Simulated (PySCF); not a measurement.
How long does B3LYP take for C3N3NdS3?

C3N3NdS3 has 10 atoms, and is taken here as neutral and with spin multiplicity 1. A run at the B3LYP level (171 basis functions) took 16 s in PySCF, on 4 threads of an Arm Neoverse V1, building on an earlier run.

Neighbour distances: Nd–N 2.26 Å, C–S 1.59 Å, C–N 1.22 Å. Single points with forces, computed with PySCF 2.14.0. Settings: Nd lcecp-1-SVP with ECP49, N def2-SVP, C def2-SVP, S def2-SVP (171 functions); density fitting; 3 f electrons in the core, outside the multiplicity; started from an earlier run. Hardware for each run: 4 threads of an Arm Neoverse V1.

Method  Energy (hartree)  HOMO–LUMO gap (eV)  Wall time
BLYP    −1506.59363       2.35                17 s
TPSS    −1506.80808       2.84                20 s
r²SCAN  −1506.46161       3.24                20 s
B3LYP   −1506.72553       3.75                16 s

No ratio to BLYP is drawn for TPSS, r²SCAN or B3LYP, because of a start from an earlier run.

The B3LYP run was launched with:
    OMP_NUM_THREADS=4 python run.py

Times are wall-clock times, each measured once on a host shared with other jobs, which makes it rough. Results belong to these settings; their convergence is not shown here.
